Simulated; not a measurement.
# How long does PBE0 take for SiHF2?

SiHF2 has 4 atoms, and is taken here with a charge of +1 and with spin multiplicity 1. A geometry optimisation at the PBE0-D4/def2-TZVP level (105 basis functions) needed 8.0 s, on 2 threads of an Arm Neoverse V1.

Neighbour distances at the start: Si–F 1.60 to 2.08 Å, F–H 0.96 Å. Geometry optimisation, run with an electronic-structure code. Settings: def2-TZVP (105 functions). PBE0-D4 took 8.0 s on 2 threads of an Arm Neoverse V1. Result: energy −489.29681 hartree.

Neighbour distances at the start: Si–F 1.53 Å, F–H 0.91 Å. Geometry optimisation, computed with an electronic-structure code. Settings: def2-SVP (51 functions). PBE-D4 took 4.4 s on 2 threads of an Arm Neoverse V1. Result: energy −488.92006 hartree.

The PBE0-D4/def2-TZVP run was launched with `dft run in.yaml --threads 2 --pin off --events-out ev --progress --plain --max-ram 4352MiB`.

Times are wall-clock times, each measured once on a host shared with other jobs, which makes it rough. The program was a development build of December 2026, and later builds may differ in speed. Unless noted, its times include a search for a lower state from other starts. The results hold for the settings shown, and need not be converged.
